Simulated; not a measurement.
How long does PBE0 take for CH6O3SZr?

CH6O3SZr has 12 atoms, and is taken here as neutral and with spin multiplicity 1. A geometry optimisation at the PBE0-D4/def2-TZVP level (237 basis functions) needed 2.5 min, on 4 threads of an Arm Neoverse V1. Every run below took under five minutes.

Neighbour distances include: Zr–S 2.44 Å, Zr–O 1.87 to 1.89 Å, Zr–C 2.99 Å, C–S 1.86 Å. Single points, computed with an electronic-structure code. Each run used 2 threads of an Arm Neoverse V1.

Method     Basis                     Energy (hartree)  HOMO–LUMO gap (eV)  Wall time  Notes
r²SCAN-D4  def2-SVP (135 functions)  −712.38907        4.53                4.2 s      no search from other starts; core potential
HF         STO-3G (62 functions)     −4159.10600       –                   0.68 s

No ratio is drawn from the two times, since the runs differ in settings.

Neighbour distances at the start include: Zr–S 2.44 Å, Zr–O 1.87 to 1.89 Å, Zr–C 2.98 Å, C–S 1.86 Å. Geometry optimisation, computed with an electronic-structure code. Settings: def2-TZVP (237 functions); core potential. PBE0-D4 took 2.5 min on 4 threads of an Arm Neoverse V1. Result: energy −712.57754 hartree, dipole 3.03 D.

The PBE0-D4/def2-TZVP run was launched with:
    dft run in.yaml --threads 4 --pin off --events-out ev --progress --plain --max-ram 11315MiB

Times are wall-clock times, each measured once on a shared host, where other jobs can slow it. The program was a development build of December 2026, and later builds may differ in speed. Unless noted, its times include a search for a lower state from other starts. Results belong to these settings; their convergence is not shown here.
